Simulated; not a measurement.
# The cost of calculations on Ga3AlAs4

The system is a periodic cell of composition Ga3AlAs4. A run at the HSE06 level (96 atoms, 1×1×1 shifted k mesh) finished in 2.6 min, on one NVIDIA GB300 GPU and 8 threads of an Arm Neoverse V2. Every run below took under five minutes.

Cell: 96 atoms, space group P1, edges of 11.958, 13.837 and 13.161 Å, angles of 90°, 22.69 Å³ per atom. Single point with forces, populations and analysis of states, computed with an electronic-structure code. Settings: plane waves to 420 eV with PAW; a 1×1×1 shifted k mesh; no spin polarisation; symmetry off. HSE06 took 2.6 min on one NVIDIA GB300 GPU and 8 threads of an Arm Neoverse V2. Result: gap 2.13 eV, largest force 0.079 eV/Å.

Starting cell: 96 atoms, space group P1, edges of 11.978, 13.831 and 13.145 Å, angles of 90°, 22.69 Å³ per atom. Relaxation of the atoms and part of the cell, computed with an electronic-structure code. Further output: populations. Settings: plane waves to 420 eV with PAW; a 1×1×1 shifted k mesh; no spin polarisation; symmetry off. PBEsol took 14 s on one NVIDIA GB300 GPU and 8 threads of an Arm Neoverse V2. Result: relaxed volume 22.69 Å³/atom, gap 1.35 eV.

The HSE06 run was launched with `dft run in.yaml --threads 8 --pin off --max-ram 118750MiB --runs-dir r --events-out ev --progress --plain --backend cuda --devices 0,`.

Times are wall-clock times, each measured once on a host shared with other jobs, which makes it rough. Other jobs may have used the GPU too. The times of the program are those of a development build of December 2026. Gaps are read on the k mesh, which can miss the band edges. Results belong to these settings; their convergence is not shown here.
